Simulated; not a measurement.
# CoSi: results and run times by method

The system is a crystal of composition CoSi. A relaxation of cell and atoms at the r²SCAN level (4 atoms, 14×14×14 k mesh) took 3.2 min, on 1 thread of an Intel Xeon Platinum 8259CL (Cascade Lake). Every run below took under five minutes.

Starting cell: 4 atoms, space group Fd-3m, edges of 3.982 Å, angles of 60°, 11.17 Å³ per atom. Relaxation of cell and atoms, computed with an electronic-structure code. Further output: populations. Settings: plane waves to 500 eV with PAW; a 14×14×14 k mesh; spin-polarised. r²SCAN took 3.2 min on 1 thread of an Intel Xeon Platinum 8259CL (Cascade Lake). Result: relaxed volume 11.06 Å³/atom, no gap, net moment 1.54 μB.

Starting cell: 4 atoms, space group Fd-3m, edges of 4.264 Å, angles of 60°, 13.71 Å³ per atom. Relaxation of cell and atoms, computed with an electronic-structure code. Further output: populations. Settings: plane waves to 420 eV with PAW; a 6×6×6 k mesh; spin-polarised. PBE took 49 s on 1 thread of an Intel Xeon at 2.5 GHz (Skylake/Cascade Lake). Result: relaxed volume 11.35 Å³/atom, no gap.

The r²SCAN run was launched with `dft run input.yaml --threads 1 --pin off --max-ram 3072MiB --backend cpu --events-out ev --progress --plain --runs-dir out`.

Each time is the wall time of a single run on a shared host, where other jobs can slow it. The program was a development build of December 2026, and later builds may differ in speed. With spin, its times can include a search for a lower state. Some runs may not have reached the lowest state. Results belong to these settings; their convergence is not shown here.
